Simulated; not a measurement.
C5H15N3Si at 8 levels of theory: results, times and hardware

C5H15N3Si has 24 atoms, and is taken here as neutral and with spin multiplicity 1. A run at the RPA@PBE/def2-TZVP level (375 basis functions) needed 15 s, on 4 threads of an Intel Xeon at 2.6 GHz, building on an earlier run. Every run below took under a minute.

Neighbour distances include: Si–N 1.75 Å, Si–C 1.88 Å, C–N 1.45 Å, C–C 1.35 Å. Single points, run with an electronic-structure code. Settings: no search from other starts. Each one ran with 4 threads of an Intel Xeon at 2.6 GHz.

Method     Basis                      Energy (hartree)  Correlation energy (hartree)  HOMO–LUMO gap (eV)  Dipole (D)  Wall time  Notes
PBE-D4     def2-TZVP (375 functions)  −652.90257        –                             3.54                0.47        6.0 s      started from an earlier run; also forces
r²SCAN-D4  def2-TZVP (375 functions)  −653.27357        –                             3.98                –           7.5 s      started from an earlier run
HF         6-31G (115 functions)      −650.17659        –                             13.23               –           1.1 s
HSE06-D4   def2-TZVP (375 functions)  −652.94117        –                             5.07                –           8.5 s      started from an earlier run
PBE0-D4    def2-TZVP (375 functions)  −652.96980        –                             5.86                –           7.5 s      started from an earlier run
ωB97M-V    def2-TZVP (375 functions)  −653.31850        –                             10.23               –           18 s       started from an earlier run
MP2        def2-TZVP (375 functions)  −652.12192        −1.56896                      –                   –           12 s       13 frozen orbitals; started from an earlier run
RPA@PBE    def2-TZVP (375 functions)  −653.03083        −2.57336                      –                   –           15 s       13 frozen orbitals; started from an earlier run

No ratio to PBE-D4/def2-TZVP is drawn for the higher levels, since the runs differ in settings.

The RPA@PBE/def2-TZVP run was launched with:
    dft run in.yaml --threads 4 --pin off --events-out ev --progress --plain --max-ram 6963MiB

Each time is the wall time of a single run on a host shared with other jobs, which makes it rough. The program was a development build of December 2026, and later builds may differ in speed. Results belong to these settings; their convergence is not shown here.
